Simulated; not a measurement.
The cost of calculations on C5H4F3NO

C5H4F3NO (SMILES N#CC1CC(C(F)(F)F)O1) has 14 atoms, and is taken here as neutral and with spin multiplicity 1. A run at the CCSD(T)/def2-SVP level (160 basis functions) finished in 4.2 min, on 2 threads of an Intel Xeon at 2.5 GHz (Skylake/Cascade Lake). Every run below took under five minutes.

Neighbour distances include: C–F 1.34 to 1.35 Å, C–O 1.44 to 1.45 Å, C–N 1.17 Å, C–C 1.47 to 1.55 Å. Single points, computed with an electronic-structure code. Each run used 2 threads of an Intel Xeon at 2.5 GHz (Skylake/Cascade Lake).

Method   Basis                       Energy (hartree)  Correlation energy (hartree)  Wall time  Notes
MP2      def2-TZVPP (366 functions)  −621.46493        −1.95588                      65 s       10 frozen orbitals
CCSD(T)  def2-SVP (160 functions)    −620.39507        −1.63029                      4.2 min    10 frozen orbitals

No cost ratio is given, since the runs differ in settings.

Another geometry was used too. Neighbour distances include: C–F 1.33 to 1.35 Å, C–O 1.42 to 1.44 Å, C–N 1.14 Å, C–C 1.45 to 1.54 Å. Single point, computed with an electronic-structure code. Settings: def2-SVP (160 functions); no search from other starts. r²SCAN-D4 took 8.1 s on 2 threads of an Intel Xeon at 2.5 GHz (Skylake/Cascade Lake). Result: energy −621.61937 hartree, HOMO–LUMO gap 6.16 eV.

The CCSD(T)/def2-SVP run was launched with:
    dft run input.yaml --threads 2 --pin off --max-ram 5220MiB --events-out events.jsonl --progress --plain --runs-dir runs

Times are wall-clock times, each measured once on a shared host, where other jobs can slow it. The program was a development build of December 2026, and later builds may differ in speed. Unless noted, its times include a search for a lower state from other starts. Results belong to these settings; their convergence is not shown here.
